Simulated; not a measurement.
# CH5ClFInSi: results and run times by method

CH5ClFInSi (SMILES [F][In]([Cl])[CH2][SiH3]) has 10 atoms, and is taken here as neutral and with spin multiplicity 1. A run at the r²SCAN-D4/def2-SVP level (115 basis functions) took 2.2 s, on 2 threads of an Intel Xeon Platinum 8259CL (Cascade Lake). Every run below took under ten seconds.

Neighbour distances include: In–Cl 2.31 Å, In–F 1.99 Å, In–C 2.23 Å, Si–C 1.90 Å. Single points, computed with an electronic-structure code. Each one ran with 2 threads of an Intel Xeon Platinum 8259CL (Cascade Lake).

| Method | Basis | Energy (hartree) | HOMO–LUMO gap (eV) | Wall time | Notes |
| --- | --- | --- | --- | --- | --- |
| r²SCAN-D4 | def2-SVP (115 functions) | −1080.45595 | 4.83 | 2.2 s | no search from other starts; core potential |
| HF | STO-3G (60 functions) | −6561.51947 | – | 0.93 s |  |

No ratio is drawn from the two times, since the runs differ in settings.

The r²SCAN-D4/def2-SVP run was launched with `dft run input.yaml --threads 2 --pin off --max-ram 4350MiB --events-out events.jsonl --progress --plain --runs-dir runs`.

Times are wall-clock times, each measured once on a shared host, where other jobs can slow it. The program was a development build of December 2026, and later builds may differ in speed. Unless noted, its times include a search for a lower state from other starts. Results belong to these settings; their convergence is not shown here.
